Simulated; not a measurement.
# How long does CCSD(T) take for C2H5Si?

C2H5Si has 8 atoms, and is taken here with a charge of −1 and with spin multiplicity 1. A run at the CCSD(T)/def2-TZVPPD level (207 basis functions) took 16 s, on 2 threads of an AMD EPYC 9R45 (Zen 5). Every run below took under a minute.

Neighbour distances: Si–C 1.82 Å, C–C 1.34 Å, Si–H 1.51 to 1.54 Å, C–H 1.10 to 1.11 Å. Single points, computed with an electronic-structure code. Settings: def2-TZVPPD (207 functions). Each run used 2 threads of an AMD EPYC 9R45 (Zen 5).
- PBE-D4: 0.85 s; energy −368.42723 hartree
- r²SCAN-D4: 1.5 s; energy −368.60545 hartree
- B3LYP-D4: 1.3 s; energy −368.72552 hartree
- PBE0-D4: 1.0 s; energy −368.46160 hartree, HOMO–LUMO gap 3.90 eV
- ωB97M-V: 3.2 s; energy −368.61409 hartree
- CCSD(T) (7 frozen orbitals): 16 s; energy −368.05905 hartree, correlation energy −0.53358 hartree

On like hardware and at like settings, ωB97M-V took about 2.1 times as long as r²SCAN-D4, and CCSD(T) about 10 times. The highest filled level lies above zero in at least one run, where the extra charge is then held only by the finite basis.

The CCSD(T) run was launched with `dft run in.yaml --threads 2 --pin off --events-out ev --progress --plain --max-ram 4352MiB`.

Each time is the wall time of a single run on a shared host, where other jobs can slow it. The program was a development build of December 2026, and later builds may differ in speed. Unless noted, its times include a search for a lower state from other starts. The results hold for the settings shown, and need not be converged.
